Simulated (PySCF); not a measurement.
# Timings for ZnHOBr: RPA@PBE and G₀W₀@PBE0

The system is ZnHOBr in a periodic box. A run at the G₀W₀@PBE0 level (4 atoms, 1×1×1 k mesh) needed 50 s in PySCF, on 2 threads of an Intel Xeon at 2.7 GHz, building on an earlier run.

Cell: 4 atoms, edges of 13.000, 12.000 and 12.000 Å, angles of 90°. Single points, computed with PySCF 2.14.0. Settings: Gaussian basis 6-31g* (all-electron); a 1×1×1 k mesh; no spin polarisation; integrals read from an earlier run. Hardware for each run: 2 threads of an Intel Xeon at 2.7 GHz.
- RPA@PBE (15 frozen bands; time includes a second solve with a finite-size correction): 57 s; correlation energy −6.696 eV/atom
- G₀W₀@PBE0 (15 frozen bands): 50 s; gap 10.68 eV

No ratio is drawn from the two times, because of a start from an earlier run. The 10.68 eV of G₀W₀@PBE0 is a quasiparticle gap; its starting point has 6.90 eV.

The G₀W₀@PBE0 run was launched with `OMP_NUM_THREADS=2 python -u run.py > log`.

Each time is the wall time of a single run on a shared host, where other jobs can slow it. Gaps lie between the cell's highest filled and lowest empty level on the k mesh. Results belong to these settings; their convergence is not shown here.
